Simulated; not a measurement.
# Timings for SiP2H6F4: PBE, CCSD(T) and more

SiP2H6F4 has 13 atoms, and is taken here as neutral and with spin multiplicity 1. A run at the CCSD(T)/def2-SVP level (140 basis functions) finished in 29 s, on 4 threads of an Arm Neoverse V2, building on an earlier run. Every run below took under a minute.

Neighbour distances: Si–P 2.43 Å, Si–F 1.68 Å, P–H 1.43 Å. Single points, computed with an electronic-structure code. Settings: no search from other starts. Hardware for each run: 4 threads of an Arm Neoverse V2.

| Method | Basis | Energy (hartree) | Correlation energy (hartree) | HOMO–LUMO gap (eV) | Dipole (D) | Wall time | Notes |
| --- | --- | --- | --- | --- | --- | --- | --- |
| PBE-D4 | def2-TZVP (271 functions) | −1374.75965 | – | 6.16 | 0.08 | 3.9 s | started from an earlier run; also forces |
| B97M-V | def2-TZVP (271 functions) | −1375.20318 | – | 6.71 | – | 16 s | started from an earlier run |
| r²SCAN-D4 | def2-TZVP (271 functions) | −1375.36985 | – | 6.78 | – | 7.0 s | started from an earlier run |
| HF | STO-3G (53 functions) | −1355.02780 | – | 18.53 | – | 0.20 s |  |
| B3LYP-D4 | def2-TZVP (271 functions) | −1375.68546 | – | 8.13 | – | 5.5 s | started from an earlier run |
| PBE0-D4 | def2-TZVP (271 functions) | −1374.84663 | – | 8.56 | – | 6.5 s | started from an earlier run |
| r²SCANh-D4 | def2-TZVP (271 functions) | −1375.34176 | – | 7.66 | – | 9.5 s | started from an earlier run |
| MP2 | def2-TZVP (271 functions) | −1373.52582 | −1.44878 | – | – | 6.0 s | 19 frozen orbitals; started from an earlier run |
| CCSD(T) | def2-SVP (140 functions) | −1372.39799 | −1.18650 | – | – | 29 s | 19 frozen orbitals; started from an earlier run |

No ratio to PBE-D4/def2-TZVP is drawn for the higher levels, since the runs differ in settings.

The CCSD(T)/def2-SVP run was launched with `dft run in.yaml --threads 4 --pin off --events-out ev --progress --plain --max-ram 4787MiB`.

Times are wall-clock times, each measured once on a shared host, where other jobs can slow it. The program was a development build of December 2026, and later builds may differ in speed. Results belong to these settings; their convergence is not shown here.
